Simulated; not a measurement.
# How long does HSE06 take for Cs4Pb4Br3Cl9?

The system is a periodic cell of composition Cs4Pb4Br3Cl9. A run at the HSE06 level (40 atoms, 1×1×1 shifted k mesh) took 54 s, on one NVIDIA H100 GPU and 2 threads of an AMD EPYC 7R13 (Zen 3). Every run below took under five minutes.

Cell: 40 atoms, edges of 11.238 Å, angles of 90°, 35.48 Å³ per atom. Single point with forces, populations, fields on a grid and analysis of states, computed with an electronic-structure code. Settings: plane waves to 420 eV with PAW; a 1×1×1 shifted k mesh; no spin polarisation; symmetry off. HSE06 took 54 s on one NVIDIA H100 GPU and 2 threads of an AMD EPYC 7R13 (Zen 3). Result: gap 4.18 eV, largest force 0.043 eV/Å.

Starting cell: 40 atoms, edges of 11.367 Å, angles of 90°, 36.71 Å³ per atom. Relaxation of the atoms and part of the cell, run with an electronic-structure code. Further output: populations. Settings: plane waves to 420 eV with PAW; a 1×1×1 shifted k mesh; no spin polarisation; symmetry off. PBEsol took 68 s on one NVIDIA H100 GPU and 2 threads of an AMD EPYC 7R13 (Zen 3). Result: relaxed volume 35.48 Å³/atom, gap 3.25 eV.

The HSE06 run was launched with `dft run in.yaml --threads 2 --pin off --max-ram 30400MiB --runs-dir r --events-out ev --progress --plain --backend cuda --devices 0, --max-vram 18GiB`.

Each time is the wall time of a single run on a shared host, where other jobs can slow it. Other jobs may have used the GPU too. The program was a development build of December 2026, and later builds may differ in speed. Gaps are read on the k mesh, which can miss the band edges. The results hold for the settings shown, and need not be converged.
